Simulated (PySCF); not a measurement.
# How long does CCSD(T) take for C4H9S?

C4H9S has 14 atoms, and is taken here with a charge of +1 and with spin multiplicity 1. A run at the CCSD(T)/def2-TZVP level (215 basis functions) needed 11 min in PySCF, on 2 threads of an Intel Xeon Platinum 8375C (Ice Lake).

Neighbour distances: C–S 1.76 to 1.79 Å, C–C 1.32 Å, C–H 1.08 to 1.09 Å. Single points, computed with PySCF 2.14.0. Settings: density fitting. Each run used 2 threads of an Intel Xeon Platinum 8375C (Ice Lake).

| Method | Basis | Energy (hartree) | Correlation energy (hartree) | HOMO–LUMO gap (eV) | Wall time | Notes |
| --- | --- | --- | --- | --- | --- | --- |
| PBE-D4 | def2-TZVPP (292 functions) | −555.43410 | – | 5.27 | 25 s |  |
| SVWN5 | def2-TZVPP (292 functions) | −552.95379 | – | 5.21 | 20 s |  |
| r²SCAN-D4 | def2-TZVPP (292 functions) | −555.69460 | – | 5.68 | 44 s |  |
| B3LYP-D4 | def2-TZVPP (292 functions) | −555.86052 | – | 6.97 | 22 s |  |
| PBE0-D4 | def2-TZVPP (292 functions) | −555.49106 | – | 7.42 | 21 s |  |
| ωB97M-V | def2-TZVPP (292 functions) | −555.70233 | – | 11.76 | 1.9 min |  |
| B2PLYP | def2-TZVPP (292 functions) | −555.53758 | – | – | 20 s | 9 frozen orbitals |
| MP2 | def2-TZVPP (292 functions) | −554.89488 | −0.84682 | – | 5.7 s | 9 frozen orbitals |
| CCSD(T) | def2-TZVP (215 functions) | −554.96555 | −0.92093 | – | 11 min | 9 frozen orbitals |

On like hardware and at like settings, ωB97M-V/def2-TZVPP took about 4.6 times as long as PBE-D4/def2-TZVPP, B2PLYP/def2-TZVPP about 0.82 times and MP2/def2-TZVPP about 0.23 times. A ratio under one can come from fewer iterations or a quieter host. No ratio to PBE-D4/def2-TZVPP is drawn for CCSD(T)/def2-TZVP, since the runs differ in settings.

The CCSD(T)/def2-TZVP run was launched with `python input.py`.

Each time is the wall time of a single run on a host shared with other jobs, which makes it rough. The results hold for the settings shown, and need not be converged.
